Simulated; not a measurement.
Timings for CoH6O3F3: PBE, MP2 and more

CoH6O3F3 has 13 atoms, and is taken here as neutral and with spin multiplicity 3, which need not be its ground state. A run at the MP2/def2-TZVP level (267 basis functions) took 32 s, on 4 threads of an Intel Xeon Platinum 8488C (Sapphire Rapids), building on an earlier run.

Neighbour distances: Co–F 1.77 to 1.79 Å, Co–O 2.01 to 2.20 Å, O–H 0.97 to 0.98 Å. Single points, run with an electronic-structure code. Settings: unrestricted; no search from other starts; started from an earlier run. Hardware for each run: 4 threads of an Intel Xeon Platinum 8488C (Sapphire Rapids).

Method     Basis                      Energy (hartree)  Correlation energy (hartree)  Wall time  Notes
PBE-D4     def2-TZVP (267 functions)  −1911.19915       –                             8.0 s
revPBE-D4  def2-TZVP (267 functions)  −1911.68801       –                             8.0 s
r²SCAN-D4  def2-TZVP (267 functions)  −1911.71440       –                             26 s
HF         STO-3G (54 functions)      −1885.46751       –                             1.6 s
B3LYP-D4   def2-TZVP (267 functions)  −1911.99206       –                             29 s
LC-ωPBE    def2-TZVP (267 functions)  −1911.44880       –                             23 s
PBE0-D4    def2-TZVP (267 functions)  −1911.17299       –                             35 s
MP2        def2-TZVP (267 functions)  −1910.10752       −2.02501                      32 s       11 frozen orbitals

No ratio to PBE-D4/def2-TZVP is drawn for the higher levels, because of a start from an earlier run. ⟨S²⟩ of the unrestricted determinant reaches 2.79, against 2.00 for a pure spin state.

The MP2/def2-TZVP run was launched with:
    dft run in.yaml --threads 4 --pin off --events-out ev --progress --plain --max-ram 8704MiB

Each time is the wall time of a single run on a shared host, where other jobs can slow it. The times of the program are those of a development build of December 2026. The results hold for the settings shown, and need not be converged.
